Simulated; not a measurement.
# The cost of calculations on C4H6BrN3

C4H6BrN3 (SMILES CCn1cc(Br)nn1) has 14 atoms, and is taken here as neutral and with spin multiplicity 1. A run at the r²SCAN-D4/def2-SVP level (160 basis functions) took 3.3 s, on 4 threads of an Arm Neoverse V2. Every run below took under ten seconds.

Neighbour distances include: C–Br 1.87 Å, N–N 1.28 to 1.33 Å, C–N 1.34 to 1.44 Å, C–C 1.38 to 1.53 Å. Single points, run with an electronic-structure code. Each one ran with 4 threads of an Arm Neoverse V2.

| Method | Basis | Energy (hartree) | Wall time | Notes |
| --- | --- | --- | --- | --- |
| r²SCAN-D4 | def2-SVP (160 functions) | −2893.67206 | 3.3 s | no search from other starts |
| HF | STO-3G (59 functions) | −2858.97180 | 0.43 s |  |

No cost ratio is given, since the runs differ in settings.

The r²SCAN-D4/def2-SVP run was launched with `dft run input.yaml --threads 4 --pin off --max-ram 7830MiB --events-out events.jsonl --progress --plain --runs-dir runs`.

Each time is the wall time of a single run on a host shared with other jobs, which makes it rough. The times of the program are those of a development build of December 2026. Unless noted, its times include a search for a lower state from other starts. Results belong to these settings; their convergence is not shown here.
